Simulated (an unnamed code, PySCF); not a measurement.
# Timings for C4H9NO2Si: r²SCAN, CCSD(T) and more

C4H9NO2Si (SMILES C=N[SiH]1OCCCO1) has 17 atoms, and is taken here as neutral and with spin multiplicity 1. A run at the CCSD(T)/def2-SVP level (161 basis functions) took 58 s in the unnamed code, on 4 threads of an Arm Neoverse V1.

Neighbour distances include: Si–O 1.66 Å, Si–N 1.75 Å, C–O 1.42 Å, C–N 1.26 Å. Single points, run with the unnamed code. Each run used 4 threads of an Arm Neoverse V1.

| Method | Basis | Energy (hartree) | Correlation energy (hartree) | Wall time | Notes |
| --- | --- | --- | --- | --- | --- |
| MP2 | def2-TZVPP (385 functions) | −651.51072 | −1.44362 | 14 s | 12 frozen orbitals |
| CCSD(T) | def2-SVP (161 functions) | −650.79316 | −1.26333 | 58 s | 12 frozen orbitals |

No cost ratio is given, since the runs differ in settings.

Another geometry was used too. Neighbour distances include: Si–O 1.63 Å, Si–N 1.72 Å, C–O 1.40 Å, C–N 1.24 Å. NMR calculation with field gradients, computed with PySCF 2.14.0 (with in-house routines). Settings: pcSseg-1 (188 functions); density fitting; PBE0. Result: mean C shielding 100.5 ppm, mean H shielding 26.85 ppm, HOMO–LUMO gap 6.19 eV.

Another geometry was used too. Neighbour distances include: Si–O 1.63 Å, Si–N 1.73 Å, C–O 1.40 Å, C–N 1.24 Å. Single point, computed with the unnamed code. Settings: def2-SVP (161 functions); no search from other starts. r²SCAN-D4 took 2.4 s on 4 threads of an Arm Neoverse V1. Result: energy −652.00255 hartree.

The CCSD(T)/def2-SVP run was launched with `dft run input.yaml --threads 4 --pin off --max-ram 7830MiB --events-out events.jsonl --progress --plain --runs-dir runs`.

Times are wall-clock times, each measured once on a host shared with other jobs, which makes it rough. The unnamed code was a development build of December 2026, and later builds may differ in speed. Unless noted, its times include a search for a lower state from other starts. The results hold for the settings shown, and need not be converged.
